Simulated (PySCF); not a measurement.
# How long does PBE0 take for C6H8F2O?

C6H8F2O (SMILES C=CC=CCOC(F)F) has 17 atoms, and is taken here as neutral and with spin multiplicity 1. A TDDFT calculation at the PBE0/def2-SVPD level (253 basis functions) took 78 s in PySCF, on 1 thread of an Intel Xeon at 2.7 GHz. Every run below took under five minutes.

Neighbour distances: C–F 1.34 to 1.37 Å, C–O 1.34 to 1.44 Å, C–C 1.33 to 1.50 Å, C–H 1.08 to 1.11 Å. TDDFT calculations with polarisability, computed with PySCF 2.14.0 (with in-house routines). Settings: density fitting. Each run used 1 thread of an Intel Xeon at 2.7 GHz.

| Method | Basis | Lowest singlet excitation (eV) | HOMO–LUMO gap (eV) | Wall time | Notes |
| --- | --- | --- | --- | --- | --- |
| revPBE | def2-SVPD (253 functions) | 5.15 | 3.96 | 77 s | 3 singlets |
| B3LYP | 3-21G (97 functions) | 5.98 | 5.63 | 15 s | 1 singlet and 5 triplets |
| PBE0 | def2-SVPD (253 functions) | 5.74 | 5.87 | 78 s | 6 singlets and 2 triplets |

No ratio to revPBE/def2-SVPD is drawn for B3LYP/3-21G or PBE0/def2-SVPD, since the runs differ in settings.

Each time is the wall time of a single run on a host shared with other jobs, which makes it rough. The results hold for the settings shown, and need not be converged.
